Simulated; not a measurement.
Timings for CH3BFNa: PBE, CCSD(T) and more

CH3BFNa has 7 atoms, and is taken here as neutral and with spin multiplicity 1. A run at the CCSD(T)/def2-TZVPP level (167 basis functions) finished in 41 s, on 2 threads of an Arm Neoverse V2.

Neighbour distances include: Na–F 2.17 Å, Na–C 2.65 Å, Na–B 2.95 Å, B–F 1.40 Å. Single points, run with an electronic-structure code. Settings: def2-TZVPP (167 functions). Hardware for each run: 2 threads of an Arm Neoverse V2.

Method     Energy (hartree)  Correlation energy (hartree)  HOMO–LUMO gap (eV)  Wall time  Notes
PBE-D4     −326.63074        –                             –                   2.0 s
r²SCAN-D4  −326.81881        –                             –                   4.3 s
B3LYP-D4   −326.96449        –                             –                   2.1 s
PBE0-D4    −326.64865        –                             1.72                2.0 s
ωB97M-V    −326.85292        –                             –                   7.0 s
CCSD(T)    −326.37387        −0.76014                      –                   41 s       4 frozen orbitals

On like hardware and at like settings, r²SCAN-D4 took about 2.1 times as long as PBE-D4, ωB97M-V about 3.5 times and CCSD(T) about 20 times.

The CCSD(T) run was launched with:
    dft run in.yaml --threads 2 --pin off --events-out ev --progress --plain --max-ram 4352MiB

Each time is the wall time of a single run on a host shared with other jobs, which makes it rough. The program was a development build of December 2026, and later builds may differ in speed. Unless noted, its times include a search for a lower state from other starts. Results belong to these settings; their convergence is not shown here.
